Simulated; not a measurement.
# Ga2Ge62 at 2 levels of theory: results, times and hardware

The system is a supercell of composition Ga2Ge62 with a charge of −1 per cell. A run at the HSE06 level (64 atoms, 1×1×1 shifted k mesh) needed 92 s, on one NVIDIA GB200 GPU and 8 threads of an Arm Neoverse V2. Every run below took under five minutes.

Cell: 64 atoms, edges of 11.351 Å, angles of 90°, 22.85 Å³ per atom. Single point with forces, populations and analysis of states, run with an electronic-structure code. Settings: plane waves to 420 eV with PAW; a 1×1×1 shifted k mesh; spin-polarised; symmetry off. HSE06 took 92 s on one NVIDIA GB200 GPU and 8 threads of an Arm Neoverse V2. Result: largest force 0.143 eV/Å.

At one k point in this cell, the results of HSE06 may be off.

Starting cell: 64 atoms, edges of 11.351 Å, angles of 90°, 22.85 Å³ per atom. Its atoms' positions may differ from those above. Relaxation of the atoms, run with an electronic-structure code. Further output: populations. Settings: plane waves to 420 eV with PAW; a 1×1×1 shifted k mesh; spin-polarised; symmetry off. PBEsol took 7.7 s on one NVIDIA GB200 GPU and 8 threads of an Arm Neoverse V2. Result: gap 0.02 eV, net moment 0.45 μB.

The HSE06 run was launched with `dft run in.yaml --threads 8 --pin off --max-ram 118750MiB --runs-dir r --events-out ev --progress --plain --backend cuda --devices 0, --max-vram 170GiB`.

Each time is the wall time of a single run on a shared host, where other jobs can slow it. Other jobs may have used the GPU too. The program was a development build of December 2026, and later builds may differ in speed. With spin, its times can include a search for a lower state. Gaps lie between the cell's highest filled and lowest empty level on the k mesh. The results hold for the settings shown, and need not be converged.
